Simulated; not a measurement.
The cost of calculations on Ca31ZrF64

The system is a supercell of composition Ca31ZrF64 with a charge of −1 per cell. A run at the HSE06 level (96 atoms, 1×1×1 shifted k mesh) finished in 61 s, on one NVIDIA GB200 GPU and 8 threads of an Arm Neoverse V2.

Cell: 96 atoms, edges of 10.843 Å, angles of 90°, 13.28 Å³ per atom. Single point with forces, populations and analysis of states, computed with an electronic-structure code. Settings: plane waves to 420 eV with PAW; a 1×1×1 shifted k mesh; spin-polarised; symmetry off. HSE06 took 61 s on one NVIDIA GB200 GPU and 8 threads of an Arm Neoverse V2. Result: gap 0.27 eV, largest force 0.093 eV/Å, net moment 3.00 μB.

At one k point in this cell, the results of HSE06 may be off.

Starting cell: 96 atoms, edges of 10.843 Å, angles of 90°, 13.28 Å³ per atom. Its atoms' positions may differ from those above. Relaxation of the atoms, computed with an electronic-structure code. Further output: populations. Settings: plane waves to 420 eV with PAW; a 1×1×1 shifted k mesh; spin-polarised; symmetry off. PBEsol took 5.3 s on one NVIDIA GB200 GPU and 8 threads of an Arm Neoverse V2. Result: gap 0.17 eV, net moment 3.00 μB.

The HSE06 run was launched with:
    dft run in.yaml --threads 8 --pin off --max-ram 118750MiB --runs-dir r --events-out ev --progress --plain --backend cuda --devices 0, --max-vram 170GiB

Each time is the wall time of a single run on a shared host, where other jobs can slow it. Other jobs may have used the GPU too. The program was a development build of December 2026, and later builds may differ in speed. With spin, its times can include a search for a lower state. Gaps lie between the cell's highest filled and lowest empty level on the k mesh. Results belong to these settings; their convergence is not shown here.
